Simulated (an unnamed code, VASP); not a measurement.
The cost of calculations on Ca4Lu4N4O4

The system is an interface cell of composition Ca4Lu4N4O4. A run at the HSE06 level (16 atoms, 6×6×1 k mesh) finished in 2.3 min in the unnamed code, on 4 threads of an Arm Neoverse V1.

Cell: 16 atoms, edges of 3.371, 3.371 and 18.925 Å, angles of 90°. Single point with fields on a grid, run with the unnamed code. Settings: plane waves to 420 eV with PAW (an earlier set); a 6×6×1 k mesh; no spin polarisation. HSE06 took 2.3 min on 4 threads of an Arm Neoverse V1. Result: gap 1.17 eV.

The cell is the same as above. Single point with forces and stress, run with VASP 6.6.1. Settings: plane waves to 520 eV with PAW (Ca_sv, Lu, N, O); an 8×8×2 k mesh; no spin polarisation; PBEsol. Result: gap 0.05 eV, largest force 0.010 eV/Å.

The HSE06 run was launched with:
    dft run input.yaml --threads 4 --pin off --max-ram 12288MiB --backend cpu --events-out ev --progress --plain --runs-dir out

Times are wall-clock times, each measured once on a shared host, where other jobs can slow it. The times of the unnamed code are those of a development build of December 2026. Gaps lie between the cell's highest filled and lowest empty level on the k mesh. Results belong to these settings; their convergence is not shown here.
